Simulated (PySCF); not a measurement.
How long does B3LYP take for C13H13Ce?

C13H13Ce has 27 atoms, and is taken here with a charge of +1 and with spin multiplicity 1. A run at the B3LYP level (277 basis functions) took 32 s in PySCF, on 8 threads of an Arm Neoverse V1, building on an earlier run. Every run below took under a minute.

Neighbour distances: Ce–C 2.58 to 2.67 Å, C–C 1.42 Å, C–H 1.09 Å. Single points with forces, run with PySCF 2.14.0. Settings: Ce lcecp-2-SVP with ECP46, C def2-SVP, H def2-SVP (277 functions); density fitting; started from an earlier run. Hardware for each run: 8 threads of an Arm Neoverse V1.

Method  Energy (hartree)  HOMO–LUMO gap (eV)  Wall time
TPSS    −541.37041        2.92                42 s
r²SCAN  −540.96716        3.13                40 s
B3LYP   −541.24165        4.17                32 s
ωB97X   −541.08915        8.50                40 s

No ratio to TPSS is drawn for B3LYP or ωB97X, because of a start from an earlier run.

The B3LYP run was launched with:
    OMP_NUM_THREADS=8 python run.py

Each time is the wall time of a single run on a shared host, where other jobs can slow it. The results hold for the settings shown, and need not be converged.
